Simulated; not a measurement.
# What HF and r²SCAN cost for C6H9NSi

C6H9NSi (SMILES C=Cn1cccc1[SiH3]) has 17 atoms, and is taken here as neutral and with spin multiplicity 1. A run at the r²SCAN-D4/def2-SVP level (161 basis functions) finished in 4.5 s, on 2 threads of an Arm Neoverse V2. Every run below took under ten seconds.

Neighbour distances include: Si–C 1.87 Å, C–N 1.36 to 1.38 Å, C–C 1.33 to 1.41 Å, Si–H 1.46 to 1.47 Å. Single points, computed with an electronic-structure code. Hardware for each run: 2 threads of an Arm Neoverse V2.
- r²SCAN-D4 (def2-SVP, 161 functions; no search from other starts): 4.5 s; energy −577.76325 hartree, HOMO–LUMO gap 4.21 eV
- HF (STO-3G, 53 functions): 0.34 s; energy −568.95195 hartree

No ratio is drawn from the two times, since the runs differ in settings.

The r²SCAN-D4/def2-SVP run was launched with `dft run input.yaml --threads 2 --pin off --max-ram 5220MiB --events-out events.jsonl --progress --plain --runs-dir runs`.

Each time is the wall time of a single run on a host shared with other jobs, which makes it rough. The program was a development build of December 2026, and later builds may differ in speed. Unless noted, its times include a search for a lower state from other starts. The results hold for the settings shown, and need not be converged.
